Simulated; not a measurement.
# C4H4B2F2: results and run times by method

C4H4B2F2 has 12 atoms, and is taken here as neutral and with spin multiplicity 1. A run at the r²SCAN-D4/def2-SVP level (132 basis functions) finished in 1.7 s, on 4 threads of an Arm Neoverse V1. Every run below took under ten seconds.

Neighbour distances include: B–F 1.31 to 1.74 Å, C–C 1.20 to 1.40 Å, B–C 1.51 to 1.59 Å, C–H 1.05 to 1.08 Å. Single points, run with an electronic-structure code. Hardware for each run: 4 threads of an Arm Neoverse V1.

| Method | Basis | Energy (hartree) | Wall time | Notes |
| --- | --- | --- | --- | --- |
| r²SCAN-D4 | def2-SVP (132 functions) | −403.71778 | 1.7 s | no search from other starts |
| HF | STO-3G (44 functions) | −396.80116 | 0.16 s |  |

No ratio is drawn from the two times, since the runs differ in settings.

The r²SCAN-D4/def2-SVP run was launched with `dft run input.yaml --threads 4 --pin off --max-ram 7830MiB --events-out events.jsonl --progress --plain --runs-dir runs`.

Each time is the wall time of a single run on a shared host, where other jobs can slow it. The times of the program are those of a development build of December 2026. Unless noted, its times include a search for a lower state from other starts. The results hold for the settings shown, and need not be converged.
